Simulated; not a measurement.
BSi2H3O at 2 levels of theory: results, times and hardware

BSi2H3O (SMILES BO[Si]#[SiH]) has 7 atoms, and is taken here as neutral and with spin multiplicity 1. A run at the r²SCAN-D4/def2-SVP level (79 basis functions) took 1.3 s, on 2 threads of an Arm Neoverse V1.

Neighbour distances include: Si–Si 2.27 Å, Si–O 1.64 Å, B–O 1.30 Å, Si–H 1.52 Å. Single points, run with an electronic-structure code. Each run used 2 threads of an Arm Neoverse V1.

Method     Basis                    Energy (hartree)  Wall time  Notes
r²SCAN-D4  def2-SVP (79 functions)  −680.42260        1.3 s      no search from other starts
HF         STO-3G (31 functions)    −671.10635        0.12 s

No ratio is drawn from the two times, since the runs differ in settings.

The r²SCAN-D4/def2-SVP run was launched with:
    dft run input.yaml --threads 2 --pin off --max-ram 4350MiB --events-out events.jsonl --progress --plain --runs-dir runs

Each time is the wall time of a single run on a host shared with other jobs, which makes it rough. The times of the program are those of a development build of December 2026. Unless noted, its times include a search for a lower state from other starts. Results belong to these settings; their convergence is not shown here.
